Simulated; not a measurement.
# The cost of calculations on C2H10N2Ti

C2H10N2Ti (SMILES [CH3][Ti]([CH3])([NH2])[NH2]) has 15 atoms, and is taken here as neutral and with spin multiplicity 3, which need not be its ground state. A run at the CCSD(T)/def2-SVP level (137 basis functions) finished in 2.7 min, on 2 threads of an Intel Xeon Platinum 8488C (Sapphire Rapids). Every run below took under five minutes.

Neighbour distances: Ti–N 1.90 Å, Ti–C 2.26 Å, N–H 1.02 Å, C–H 1.09 to 1.10 Å. Single points, computed with an electronic-structure code. Settings: unrestricted. Each one ran with 2 threads of an Intel Xeon Platinum 8488C (Sapphire Rapids).

| Method | Basis | Energy (hartree) | Correlation energy (hartree) | Wall time | Notes |
| --- | --- | --- | --- | --- | --- |
| MP2 | def2-TZVPP (328 functions) | −1040.10370 | −1.18041 | 99 s | 9 frozen orbitals |
| CCSD(T) | def2-SVP (137 functions) | −1039.58087 | −1.00102 | 2.7 min | 9 frozen orbitals |

No cost ratio is given, since the runs differ in settings.

Another geometry was used too. Neighbour distances: Ti–N 1.85 to 1.95 Å, Ti–C 1.99 to 2.11 Å, N–H 0.87 to 1.17 Å, C–H 0.99 to 1.23 Å. The geometry need not be a minimum. Single point, computed with an electronic-structure code. Settings: cc-pVTZ (328 functions); unrestricted; density fitting. RPA@HF (9 frozen orbitals) took 96 s on 4 threads of an Arm Neoverse V2. Result: energy −1040.23602 hartree, correlation energy −1.40655 hartree.

Another geometry was used too. Neighbour distances: Ti–N 1.86 Å, Ti–C 2.07 Å, N–H 1.02 Å, C–H 1.10 Å. Single point, run with an electronic-structure code. Settings: def2-SVPD (194 functions); unrestricted. PBE0 took 35 s on 2 threads of an Intel Xeon Platinum 8488C (Sapphire Rapids). Result: energy −1040.45387 hartree.

The CCSD(T)/def2-SVP run was launched with `dft run input.yaml --threads 2 --pin off --max-ram 6090MiB --events-out events.jsonl --progress --plain --runs-dir runs`.

Times are wall-clock times, each measured once on a host shared with other jobs, which makes it rough. The program was a development build of December 2026, and later builds may differ in speed. Unless noted, its times include a search for a lower state from other starts. The results hold for the settings shown, and need not be converged.
